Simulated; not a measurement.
# How long does CCSD(T) take for CH3AlClFO2?

CH3AlClFO2 has 9 atoms, and is taken here as neutral and with spin multiplicity 1. A run at the CCSD(T)/def2-TZVPP level (250 basis functions) took 3.4 min, on 4 threads of an Arm Neoverse V2. Every run below took under five minutes.

Neighbour distances include: Al–Cl 2.14 Å, Al–O 2.01 Å, C–F 1.29 Å, C–O 1.21 to 1.30 Å. Single points, computed with an electronic-structure code. Each run used 4 threads of an Arm Neoverse V2.

| Method | Basis | Energy (hartree) | Correlation energy (hartree) | HOMO–LUMO gap (eV) | Dipole (D) | Wall time | Notes |
| --- | --- | --- | --- | --- | --- | --- | --- |
| LDA | def2-TZVPP (250 functions) | −988.47831 | – | 3.26 | – | 1.2 s |  |
| revPBE-D4 | def2-TZVPP (250 functions) | −992.86011 | – | 3.61 | – | 2.0 s |  |
| B97M-V | def2-TZVPP (250 functions) | −992.82568 | – | 4.39 | – | 8.5 s |  |
| r²SCAN-D4 | def2-TZVPP (250 functions) | −992.88866 | – | 4.11 | 6.52 | 5.5 s | also forces |
| HSE06-D4 | def2-TZVPP (250 functions) | −992.48850 | – | 5.18 | – | 3.4 s |  |
| PBE0-D4 | def2-TZVPP (250 functions) | −992.51519 | – | 5.97 | – | 3.2 s |  |
| r²SCANh-D4 | def2-TZVPP (250 functions) | −992.86769 | – | 5.01 | – | 6.0 s |  |
| PBE-QIDH | def2-TZVPP (250 functions) | −992.30074 | – | – | – | 6.0 s | 14 frozen orbitals |
| MP2 | def2-QZVPP (458 functions) | −991.72110 | −1.23465 | – | – | 21 s | 14 frozen orbitals |
| RPA@PBE | def2-TZVPP (250 functions) | −992.15789 | −1.78427 | – | – | 6.0 s | 14 frozen orbitals |
| CCSD(T) | def2-TZVPP (250 functions) | −991.66476 | −1.21132 | – | – | 3.4 min | 14 frozen orbitals |

On like hardware and at like settings, PBE-QIDH/def2-TZVPP took about 4.8 times as long as LDA/def2-TZVPP, RPA@PBE/def2-TZVPP about 4.8 times and CCSD(T)/def2-TZVPP about 160 times. No ratio to LDA/def2-TZVPP is drawn for r²SCAN-D4/def2-TZVPP or MP2/def2-QZVPP, since the runs differ in settings.

The CCSD(T)/def2-TZVPP run was launched with `dft run in.yaml --threads 4 --pin off --events-out ev --progress --plain --max-ram 10444MiB`.

Each time is the wall time of a single run on a shared host, where other jobs can slow it. The program was a development build of December 2026, and later builds may differ in speed. Unless noted, its times include a search for a lower state from other starts. The results hold for the settings shown, and need not be converged.
